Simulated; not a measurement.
# Timings for C2H3BFNO: PBE, CCSD(T) and more

C2H3BFNO has 9 atoms, and is taken here as neutral and with spin multiplicity 1. A run at the CCSD(T)/def2-TZVPP level (228 basis functions) took 2.0 min, on 4 threads of an Arm Neoverse V1. Every run below took under five minutes.

Neighbour distances include: C–F 1.38 Å, C–O 1.40 Å, B–O 1.42 Å, C–N 1.27 Å. Single points, run with an electronic-structure code. Each one ran with 4 threads of an Arm Neoverse V1.

| Method | Basis | Energy (hartree) | Correlation energy (hartree) | HOMO–LUMO gap (eV) | Dipole (D) | Wall time | Notes |
| --- | --- | --- | --- | --- | --- | --- | --- |
| PBE-D4 | def2-TZVPP (228 functions) | −332.44277 | – | 3.90 | 0.75 | 2.4 s | also forces |
| r²SCAN-D4 | def2-TZVPP (228 functions) | −332.64136 | – | 4.53 | 0.82 | 3.7 s | also forces |
| PBE0-D4 | def2-TZVPP (228 functions) | −332.45020 | – | 6.59 | – | 2.0 s |  |
| ωB97M-V | def2-TZVPP (228 functions) | −332.71308 | – | 11.16 | 0.98 | 8.0 s | also forces |
| ωB97X-V | def2-TZVPP (228 functions) | −332.70714 | – | 11.38 | – | 5.5 s |  |
| B2PLYP | def2-TZVPP (228 functions) | −332.57637 | – | – | – | 4.0 s | 6 frozen orbitals |
| MP2 | def2-QZVPP (432 functions) | −332.22272 | −1.16005 | – | – | 15 s | 6 frozen orbitals |
| CCSD(T) | def2-TZVPP (228 functions) | −332.18969 | −1.14174 | – | – | 2.0 min | 6 frozen orbitals |

On like hardware and at like settings, r²SCAN-D4/def2-TZVPP took about 1.5 times as long as PBE-D4/def2-TZVPP, and ωB97M-V/def2-TZVPP about 3.3 times. No ratio to PBE-D4/def2-TZVPP is drawn for the other higher levels, since the runs differ in settings.

The CCSD(T)/def2-TZVPP run was launched with `dft run in.yaml --threads 4 --pin off --events-out ev --progress --plain --max-ram 10444MiB`.

Each time is the wall time of a single run on a host shared with other jobs, which makes it rough. The times of the program are those of a development build of December 2026. Unless noted, its times include a search for a lower state from other starts. Results belong to these settings; their convergence is not shown here.
